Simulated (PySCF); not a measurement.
# How long does B3LYP take for C9H5F3?

C9H5F3 (SMILES C#CC1=CC(=C)C=C1C(F)(F)F) has 17 atoms, and is taken here as neutral and with spin multiplicity 1. A run at the B3LYP/def2-SVP level (193 basis functions) needed 16 s in PySCF, on 1 thread of an Arm Neoverse V1. Every run below took under a minute.

Neighbour distances: C–F 1.34 to 1.35 Å, C–C 1.20 to 1.49 Å, C–H 1.05 to 1.08 Å. Single point, run with PySCF 2.14.0 (with in-house routines). Settings: def2-SVP (193 functions); density fitting; continuum solvent, chloroform. B3LYP took 16 s on 1 thread of an Arm Neoverse V1. Result: energy −644.91126 hartree, HOMO–LUMO gap 3.81 eV, dipole 4.52 D.

The geometry is the same as above. NMR calculation, run with PySCF 2.14.0 (with in-house routines). Settings: pcSseg-1 (229 functions); density fitting; continuum solvent, chloroform. KT3 took 32 s on 1 thread of an Arm Neoverse V1. Result: mean C shielding 66.0 ppm, mean H shielding 25.68 ppm, HOMO–LUMO gap 2.42 eV.

Times are wall-clock times, each measured once on a shared host, where other jobs can slow it. Results belong to these settings; their convergence is not shown here.
